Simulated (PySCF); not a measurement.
# What KT2 and PBE0 cost for C7H18P2

C7H18P2 (SMILES CP(CCP)C(C)(C)C) has 27 atoms, and is taken here as neutral and with spin multiplicity 1. An NMR calculation at the PBE0/pcSseg-1 level (257 basis functions) took 63 s in PySCF, on 1 thread of an Arm Neoverse V2. Every run below took under five minutes.

Neighbour distances: C–P 1.85 to 1.89 Å, C–C 1.53 Å, P–H 1.43 Å, C–H 1.10 Å. NMR calculations, run with PySCF 2.14.0 (with in-house routines). Settings: pcSseg-1 (257 functions); density fitting. Hardware for each run: 1 thread of an Arm Neoverse V2.

| Method | Mean C shielding (ppm) | Mean H shielding (ppm) | HOMO–LUMO gap (eV) | Wall time | Notes |
| --- | --- | --- | --- | --- | --- |
| KT2 | 159.6 | 29.82 | 4.61 | 82 s |  |
| PBE0 | 162.4 | 29.95 | 6.63 | 63 s | continuum solvent, cyclohexane |

No ratio is drawn from the two times, since the runs differ in settings.

Times are wall-clock times, each measured once on a host shared with other jobs, which makes it rough. The results hold for the settings shown, and need not be converged.
